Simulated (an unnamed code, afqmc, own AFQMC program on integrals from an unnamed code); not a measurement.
# What PBE cost for AlN

AlN has 2 atoms, and is taken here with a charge of −1 and with spin multiplicity 4, which need not be its ground state.

Neighbour distances: Al–N 1.77 Å. Single points, run with the unnamed code. Settings: unrestricted.

| Method | Basis | Energy (hartree) | Correlation energy (hartree) | Wall time | Hardware | Notes |
| --- | --- | --- | --- | --- | --- | --- |
| PBE | aug-cc-pVTZ (96 functions) | −296.88109 | – | 4.3 s | 1 × NVIDIA H100 + 2 threads, AMD EPYC 7R13 (Zen 3) |  |
| r²SCAN | aug-cc-pVDZ (50 functions) | −296.99824 | – | 31 s | 1 thread, Arm Neoverse N1 | also forces |
| HF | aug-cc-pVTZ (96 functions) | −296.29898 | – | 9.5 s | 1 thread, AMD EPYC 7R13 (Zen 3) |  |
| B3LYP | aug-cc-pVTZ (96 functions) | −297.09749 | – | 4.3 s | 1 × NVIDIA H100 + 2 threads, AMD EPYC 7R13 (Zen 3) |  |
| BHLYP | aug-cc-pVTZ (96 functions) | −297.04225 | – | 4.5 s | 1 × NVIDIA H100 + 2 threads, AMD EPYC 7R13 (Zen 3) |  |
| PBE0 | aug-cc-pVDZ (50 functions) | −296.87358 | – | 17 s | 1 thread, Arm Neoverse N1 | also forces |
| B2PLYP | aug-cc-pVTZ (96 functions) | −296.90909 | – | 6.0 s | 1 × NVIDIA H100 + 2 threads, AMD EPYC 7R13 (Zen 3) | 6 frozen orbitals |
| MP2 | aug-cc-pVDZ (50 functions) | −296.42325 | −0.14616 | 10 s | 1 thread, Arm Neoverse N1 | 6 frozen orbitals |
| RPA@PBE | aug-cc-pVTZ (96 functions) | −296.67108 | −0.42017 | 4.5 s | 1 × NVIDIA H100 + 2 threads, AMD EPYC 7R13 (Zen 3) | 6 frozen orbitals |

No ratio to PBE/aug-cc-pVTZ is drawn for the higher levels, because of different hardware or settings or searches for a lower state. The highest filled level lies above zero in at least one run, where the extra charge is then held only by the finite basis. ⟨S²⟩ of the unrestricted determinant reaches 3.98, against 3.75 for a pure spin state. A busy host probably lengthened several of these runs.

Another geometry was used too. Neighbour distances: Al–N 1.79 Å. Single point, run with afqmc (an in-house AFQMC program). Settings: aug-cc-pVDZ (50 functions); unrestricted; 9 correlated electrons; integrals made beforehand; AFQMC/CISD (phaseless, with the CISD trial state; statistical error 0.58 millihartree). Result: energy −296.47732 hartree.

Another geometry was used too. Neighbour distances: Al–N 1.85 Å. Single points, computed with the unnamed code. Settings: unrestricted. Hardware for each run: 1 thread of an Arm Neoverse V2.

| Method | Basis | Energy (hartree) | Correlation energy (hartree) | Wall time | Notes |
| --- | --- | --- | --- | --- | --- |
| PBE | aug-cc-pVDZ (50 functions) | −296.86088 | – | 7.5 s |  |
| BCCD(T) | 6-31G* (34 functions) | −296.41193 | −0.16848 | 1.4 s | 6 frozen orbitals |

The highest filled level lies above zero in at least one run, where the extra charge is then held only by the finite basis. The T1 diagnostic reaches 0.070, so coupled cluster is less dependable here than usual.

The AFQMC/CISD/aug-cc-pVDZ run was launched with `afqmc ham --method phaseless --trial cisd --walkers 60 --populations 1 --least-time 40 --time-step 0.005 --steps-per-block 50 --equilibration-blocks 28 --max-blocks 300 --target-error 0.00036 --factor-cut 1e-05 --start spin_pure --seed 9190 --release-times 0.24,0.51,0.99,1.62,2.4 --release-step 0.03 --release-every 4 --taylor-order 6`.

Times are wall-clock times, each measured once on a shared host, where other jobs can slow it. Other jobs may have used the GPU too. The times of the unnamed code are those of a development build of December 2026. Unless noted, its times include a search for a lower state from other starts. The results hold for the settings shown, and need not be converged.
